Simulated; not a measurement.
# The cost of calculations on C7H14InNO

C7H14InNO has 24 atoms, and is taken here as neutral and with spin multiplicity 3, which need not be its ground state. A run at the PBE0-D4/def2-TZVP level (413 basis functions) needed 28 s, on 4 threads of an Intel Xeon Platinum 8488C (Sapphire Rapids). Every run below took under a minute.

Neighbour distances include: In–O 2.20 Å, In–N 2.23 Å, In–C 2.17 to 2.18 Å, C–O 1.28 Å. Single points, run with an electronic-structure code. Settings: def2-TZVP (413 functions); unrestricted; no search from other starts; core potential. Each run used 4 threads of an Intel Xeon Platinum 8488C (Sapphire Rapids).

| Method | Energy (hartree) | Wall time | Notes |
| --- | --- | --- | --- |
| PBE-D4 | −594.87953 | 9.5 s | started from an earlier run |
| r²SCAN-D4 | −595.22343 | 17 s | started from an earlier run |
| PBE0-D4 | −594.91008 | 28 s |  |

No ratio to PBE-D4 is drawn for r²SCAN-D4 or PBE0-D4, because of different settings or a start from an earlier run.

The PBE0-D4 run was launched with `dft run in.yaml --threads 4 --pin off --events-out ev --progress --plain --max-ram 6963MiB`.

Times are wall-clock times, each measured once on a host shared with other jobs, which makes it rough. The program was a development build of December 2026, and later builds may differ in speed. The results hold for the settings shown, and need not be converged.
